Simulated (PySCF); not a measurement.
What BP86 and B3LYP cost for C5HN3O

C5HN3O (SMILES N#Cc1conc1C#N) has 10 atoms, and is taken here as neutral and with spin multiplicity 1. An NMR calculation at the B3LYP/pcSseg-1 level (158 basis functions) finished in 27 s in PySCF, on 1 thread of an Arm Neoverse N1. Every run below took under a minute.

Neighbour distances include: N–O 1.34 Å, C–O 1.33 Å, C–N 1.14 to 1.31 Å, C–C 1.37 to 1.44 Å. NMR calculation, computed with PySCF 2.14.0 (with in-house routines). Settings: pcSseg-1 (158 functions); density fitting; continuum solvent, methanol. B3LYP took 27 s on 1 thread of an Arm Neoverse N1. Result: mean C shielding 49.1 ppm, mean H shielding 22.38 ppm, HOMO–LUMO gap 6.14 eV.

Another geometry was used too. Neighbour distances include: N–O 1.35 Å, C–O 1.32 Å, C–N 1.15 to 1.32 Å, C–C 1.37 to 1.43 Å. Single point, run with PySCF 2.14.0 (with in-house routines). Settings: 6-311G** (168 functions); density fitting. BP86 took 30 s on 1 thread of an Arm Neoverse N1. Result: energy −430.62057 hartree, HOMO–LUMO gap 4.57 eV, dipole 4.55 D.

Times are wall-clock times, each measured once on a host shared with other jobs, which makes it rough. The results hold for the settings shown, and need not be converged.
